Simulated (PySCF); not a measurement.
# How long does B3LYP take for C2H7BO2Si?

C2H7BO2Si (SMILES OB1COC[SiH2]1) has 13 atoms, and is taken here as neutral and with spin multiplicity 1. An NMR calculation at the B3LYP/pcSseg-1 level (144 basis functions) took 15 s in PySCF, on 1 thread of an Intel Xeon Platinum 8488C (Sapphire Rapids). Every run below took under a minute.

Neighbour distances include: Si–C 1.92 Å, B–Si 2.03 Å, C–O 1.41 to 1.42 Å, B–O 1.35 Å. NMR calculations, run with PySCF 2.14.0 (with in-house routines). Settings: pcSseg-1 (144 functions); density fitting. Hardware for each run: 1 thread of an Intel Xeon Platinum 8488C (Sapphire Rapids).

| Method | Mean C shielding (ppm) | Mean H shielding (ppm) | HOMO–LUMO gap (eV) | Wall time |
| --- | --- | --- | --- | --- |
| B97-D | 112.1 | 27.61 | 3.59 | 24 s |
| PBE | 111.1 | 27.28 | 3.41 | 20 s |
| B3LYP | 112.3 | 27.65 | 5.33 | 15 s |
| CAM-B3LYP | 116.7 | 27.62 | 8.26 | 19 s |
| PBE0 | 118.9 | 27.49 | 5.74 | 14 s |

At the same numerical settings on the same kind of machine, PBE0 took about 0.69 times as long as PBE. A ratio under one can come from fewer iterations or a quieter host.

Each time is the wall time of a single run on a shared host, where other jobs can slow it. Results belong to these settings; their convergence is not shown here.
